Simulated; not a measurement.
# What PBE and CCSD(T) cost for SbH4O2

SbH4O2 has 7 atoms, and is taken here as neutral and with spin multiplicity 2. A run at the CCSD(T)/def2-TZVPP level (168 basis functions) needed 2.4 min, on 4 threads of a virtual AMD Turin. Every run below took under five minutes.

Neighbour distances: O–O 1.31 Å, Sb–H 1.71 Å, O–H 0.98 Å. No bond of normal length joins SbH3 and HO2, which come within 3.21 Å. Single points, run with an electronic-structure code. Settings: unrestricted; core potential. Each run used 4 threads of a virtual AMD Turin.

| Method | Basis | Energy (hartree) | Correlation energy (hartree) | Wall time | Notes |
| --- | --- | --- | --- | --- | --- |
| LDA | def2-TZVPP (168 functions) | −391.52993 | – | 2.1 s |  |
| PBE-D4 | def2-TZVPP (168 functions) | −392.85086 | – | 3.2 s |  |
| B97M-V | def2-TZVPP (168 functions) | −392.95976 | – | 6.5 s |  |
| r²SCAN-D4 | def2-TZVPP (168 functions) | −393.02759 | – | 4.7 s |  |
| B3LYP-D4 | def2-TZVPP (168 functions) | −393.10232 | – | 4.9 s |  |
| PBE0-D4 | def2-TZVPP (168 functions) | −392.85373 | – | 3.7 s |  |
| ωB97M-V | def2-TZVPP (168 functions) | −392.90998 | – | 15 s |  |
| B2PLYP | def2-TZVPP (168 functions) | −392.69402 | – | 8.0 s | 6 frozen orbitals |
| MP2 | def2-QZVPP (316 functions) | −392.32183 | −1.08773 | 19 s | 6 frozen orbitals |
| RPA@PBE | def2-TZVPP (168 functions) | −392.43770 | −1.26715 | 7.5 s | 6 frozen orbitals |
| CCSD(T) | def2-TZVPP (168 functions) | −392.08978 | −0.86444 | 2.4 min | 6 frozen orbitals |

No ratio to PBE-D4/def2-TZVPP is drawn for the higher levels, because of different settings or searches for a lower state.

The CCSD(T)/def2-TZVPP run was launched with `dft run in.yaml --threads 4 --pin off --events-out ev --progress --plain --max-ram 9574MiB`.

Each time is the wall time of a single run on a host shared with other jobs, which makes it rough. The times of the program are those of a development build of December 2026. Unless noted, its times include a search for a lower state from other starts. The results hold for the settings shown, and need not be converged.
